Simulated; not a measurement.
# Ga9As9H24 at 2 levels of theory: results, times and hardware

Ga9As9H24 has 42 atoms, and is taken here with a charge of +1 and with spin multiplicity 2. A run at the PBE0-D4/def2-TZVP level (1008 basis functions) finished in 58 s, on one NVIDIA H100 GPU and 11 threads of an AMD EPYC 7R13 (Zen 3). Every run below took under a minute.

Neighbour distances: Ga–As 2.47 to 2.56 Å, As–H 1.53 Å, Ga–H 1.58 Å. Single points, computed with an electronic-structure code. Settings: def2-TZVP (1008 functions); unrestricted; no search from other starts; density fitting. Each one ran with one NVIDIA H100 GPU and 11 threads of an AMD EPYC 7R13 (Zen 3).
- PBE-D4 (started from an earlier run): 17 s; energy −37455.61847 hartree
- PBE0-D4: 58 s; energy −37456.57801 hartree

No cost ratio is given, since the runs differ in settings.

The PBE0-D4 run was launched with `dft run in.yaml --threads 11 --pin off --events-out ev --progress --plain --max-ram 174080MiB --backend cuda --devices 0, --max-vram 75GiB`.

Each time is the wall time of a single run on a host shared with other jobs, which makes it rough. The program was a development build of December 2026, and later builds may differ in speed. Results belong to these settings; their convergence is not shown here.
